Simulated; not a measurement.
# NaSi11N16H at 3 levels of theory: results, times and hardware

The system is a supercell of composition NaSi11N16H with a charge of −1 per cell. A run at the HSE06 level (29 atoms, 1×1×1 shifted k mesh) took 19 s, on 8 threads of an Intel Xeon Platinum 8488C (Sapphire Rapids), building on an earlier run. Every run below took under a minute.

Cell: 29 atoms, edges of 7.663, 7.663 and 5.852 Å, angles of 90°, 90° and 120°, 10.26 Å³ per atom. Single points with forces, computed with an electronic-structure code. Settings: a 1×1×1 shifted k mesh; spin-polarised; total moment held. Each one ran with 8 threads of an Intel Xeon Platinum 8488C (Sapphire Rapids).
- PBE (plane waves to 550 eV with PAW (an earlier set)): 3.2 s; gap 0.91 eV, largest force 0.026 eV/Å, net moment 1.00 μB
- r²SCAN (plane waves to 500 eV with PAW (an earlier set)): 5.2 s; gap 1.42 eV, largest force 0.374 eV/Å, net moment 1.00 μB
- HSE06 (plane waves to 420 eV with PAW (an earlier set); started from an earlier run; also populations, field gradients and analysis of states): 19 s; gap 2.48 eV, largest force 0.405 eV/Å, net moment 1.00 μB

No ratio to PBE is drawn for r²SCAN or HSE06, since the runs differ in settings. At one k point in this cell, the results of HSE06 may be off.

The HSE06 run was launched with `dft run input.yaml --threads 8 --pin off --max-ram 19783MiB --backend cpu --events-out ev --progress --plain --runs-dir out`.

Each time is the wall time of a single run on a host shared with other jobs, which makes it rough. The program was a development build of December 2026, and later builds may differ in speed. With spin, its times can include a search for a lower state. Gaps lie between the cell's highest filled and lowest empty level on the k mesh. The 1×1×1 mesh is coarse, and a denser one would cost more. Results belong to these settings; their convergence is not shown here.
